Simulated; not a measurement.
# Ga32N31Cl: results and run times by method

The system is a supercell of composition Ga32N31Cl with a charge of +1 per cell. A run at the HSE06 level (64 atoms, 1×1×1 shifted k mesh) took 45 s, on one NVIDIA GB300 GPU and 8 threads of an Arm Neoverse V2.

Cell: 64 atoms, edges of 8.996 Å, angles of 90°, 11.38 Å³ per atom. Single point with forces, populations and analysis of states, run with an electronic-structure code. Settings: plane waves to 420 eV with PAW; a 1×1×1 shifted k mesh; spin-polarised; symmetry off. HSE06 took 45 s on one NVIDIA GB300 GPU and 8 threads of an Arm Neoverse V2. Result: gap 0.42 eV, largest force 0.111 eV/Å, net moment 1.00 μB.

At one k point in this cell, the results of HSE06 may be off.

Starting cell: 64 atoms, edges of 8.996 Å, angles of 90°, 11.38 Å³ per atom. Its atoms' positions may differ from those above. Relaxation of the atoms, run with an electronic-structure code. Further output: populations. Settings: plane waves to 420 eV with PAW; a 1×1×1 shifted k mesh; spin-polarised; symmetry off. PBEsol took 8.3 s on one NVIDIA GB300 GPU and 8 threads of an Arm Neoverse V2. Result: gap 0.08 eV, net moment 0.96 μB.

The HSE06 run was launched with `dft run in.yaml --threads 8 --pin off --max-ram 118750MiB --runs-dir r --events-out ev --progress --plain --backend cuda --devices 0,`.

Times are wall-clock times, each measured once on a shared host, where other jobs can slow it. Other jobs may have used the GPU too. The times of the program are those of a development build of December 2026. With spin, its times can include a search for a lower state. Gaps lie between the cell's highest filled and lowest empty level on the k mesh. The 1×1×1 mesh is coarse, and a denser one would cost more. Results belong to these settings; their convergence is not shown here.
